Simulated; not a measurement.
# How long does CCSD(T) take for C3H3NS?

C3H3NS (SMILES N=C1C=CS1) has 8 atoms, and is taken here as neutral and with spin multiplicity 1. A run at the CCSD(T)/def2-TZVPP level (208 basis functions) took 1.7 min, on 2 threads of an Arm Neoverse V1. Every run below took under five minutes.

Neighbour distances include: C–S 1.77 to 1.86 Å, C–N 1.25 Å, C–C 1.34 to 1.47 Å, N–H 1.02 Å. Single points, run with an electronic-structure code. Each one ran with 2 threads of an Arm Neoverse V1.

| Method | Basis | Energy (hartree) | Correlation energy (hartree) | HOMO–LUMO gap (eV) | Dipole (D) | Wall time | Notes |
| --- | --- | --- | --- | --- | --- | --- | --- |
| BLYP-D4 | def2-TZVPP (208 functions) | −569.03906 | – | 2.85 | – | 2.9 s |  |
| revPBE-D4 | def2-TZVPP (208 functions) | −568.99171 | – | 2.87 | – | 2.7 s |  |
| B97M-V | def2-TZVPP (208 functions) | −568.97501 | – | 3.36 | – | 12 s |  |
| r²SCAN-D4 | def2-TZVPP (208 functions) | −568.95556 | – | 3.18 | 1.25 | 6.5 s | also forces |
| BHLYP-D4 | def2-TZVPP (208 functions) | −568.97367 | – | 7.10 | – | 4.8 s |  |
| HSE06-D4 | def2-TZVPP (208 functions) | −568.72735 | – | 4.17 | – | 4.8 s |  |
| PBE0-D4 | def2-TZVPP (208 functions) | −568.74393 | – | 4.95 | – | 4.3 s |  |
| PBE-QIDH | def2-TZVPP (208 functions) | −568.61860 | – | – | – | 8.5 s | 9 frozen orbitals |
| MP2 | 6-31++G** (112 functions) | −567.93365 | −0.68486 | – | – | 3.3 s | 9 frozen orbitals; also forces |
| RPA@PBE | def2-TZVPP (208 functions) | −568.61170 | −1.33531 | – | – | 6.5 s | 9 frozen orbitals |
| CCSD(T) | def2-TZVPP (208 functions) | −568.24284 | −0.90906 | – | – | 1.7 min | 9 frozen orbitals |

On like hardware and at like settings, PBE-QIDH/def2-TZVPP took about 3.0 times as long as BLYP-D4/def2-TZVPP, RPA@PBE/def2-TZVPP about 2.3 times and CCSD(T)/def2-TZVPP about 36 times. No ratio to BLYP-D4/def2-TZVPP is drawn for r²SCAN-D4/def2-TZVPP or MP2/6-31++G**, since the runs differ in settings.

The CCSD(T)/def2-TZVPP run was launched with `dft run in.yaml --threads 2 --pin off --events-out ev --progress --plain --max-ram 4352MiB`.

Times are wall-clock times, each measured once on a host shared with other jobs, which makes it rough. The program was a development build of December 2026, and later builds may differ in speed. Unless noted, its times include a search for a lower state from other starts. The results hold for the settings shown, and need not be converged.
